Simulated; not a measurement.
# Timings for FeCO3: LDA, r²SCAN and more

The system is a crystal of composition FeCO3. A run at the r²SCAN level (10 atoms, 6×6×6 k mesh) finished in 2.7 s, on 4 threads of an AMD EPYC 9R45 (Zen 5).

Cell: 10 atoms, space group R-3c, edges of 5.795 Å, angles of 47.7°, 9.76 Å³ per atom. Single points with forces and stress, computed with an electronic-structure code.

| Method | Basis | k mesh | Gap (eV) | Pressure (GPa) | Largest force (eV/Å) | Net moment (μB) | Wall time | Hardware | Notes |
| --- | --- | --- | --- | --- | --- | --- | --- | --- | --- |
| LDA | all-electron LAPW | 7×7×7 | none | −8.5 | 0.300 | 8.00 | 60 s | 8 threads, Intel Xeon Platinum 8488C (Sapphire Rapids) | spin-polarised; also bands on a path |
| PBEsol | all-electron LAPW | 7×7×7 | none | −2.0 | 0.527 | 8.00 | 58 s | 8 threads, Intel Xeon Platinum 8488C (Sapphire Rapids) | spin-polarised; also bands on a path |
| r²SCAN | PAW (an earlier set), 500 eV | 6×6×6 | 1.65 | −15.5 | 0.820 | – | 2.7 s | 4 threads, AMD EPYC 9R45 (Zen 5) | no spin polarisation |

No ratio to LDA is drawn for r²SCAN, since the runs differ in hardware and settings.

The r²SCAN run was launched with `dft run input.yaml --threads 4 --pin off --max-ram 10240MiB --backend cpu --events-out ev --progress --plain --runs-dir out`.

Times are wall-clock times, each measured once on a shared host, where other jobs can slow it. The times of the program are those of a development build of December 2026. With spin, its times can include a search for a lower state. Gaps are read on the k mesh, which can miss the band edges. The results hold for the settings shown, and need not be converged.
